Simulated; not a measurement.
# Na6Zr at 6 levels of theory: results, times and hardware

Na6Zr has 7 atoms, and is taken here as neutral and with spin multiplicity 1. A run at the CCSD(T)/def2-SVP level (121 basis functions) finished in 68 s, on 4 threads of an Intel Xeon 6975P-C (Granite Rapids), building on an earlier run. Every run below took under five minutes.

Neighbour distances: Na–Zr 3.38 to 3.39 Å, Na–Na 3.53 Å. Single points, run with an electronic-structure code. Settings: no search from other starts; core potential; started from an earlier run. Hardware for each run: 4 threads of an Intel Xeon 6975P-C (Granite Rapids).

| Method | Basis | Energy (hartree) | Correlation energy (hartree) | HOMO–LUMO gap (eV) | Dipole (D) | Wall time | Notes |
| --- | --- | --- | --- | --- | --- | --- | --- |
| PBE-D4 | def2-TZVP (232 functions) | −1020.04870 | – | 0.23 | 0.02 | 2.9 s | also forces |
| r²SCAN-D4 | def2-TZVP (232 functions) | −1020.53186 | – | 0.56 | – | 6.0 s |  |
| HF | def2-TZVP (232 functions) | −1017.51664 | – | 4.22 | – | 16 s |  |
| PBE0-D4 | def2-TZVP (232 functions) | −1020.09533 | – | 1.66 | – | 13 s |  |
| ωB97M-V | def2-TZVP (232 functions) | −1020.51671 | – | 4.35 | – | 48 s |  |
| CCSD(T) | def2-SVP (121 functions) | −1017.53308 | −0.38491 | – | – | 68 s | 6 frozen orbitals |

No ratio to PBE-D4/def2-TZVP is drawn for the higher levels, since the runs differ in settings.

The CCSD(T)/def2-SVP run was launched with `dft run in.yaml --threads 4 --pin off --events-out ev --progress --plain --max-ram 8704MiB`.

Times are wall-clock times, each measured once on a shared host, where other jobs can slow it. The times of the program are those of a development build of December 2026. The results hold for the settings shown, and need not be converged.
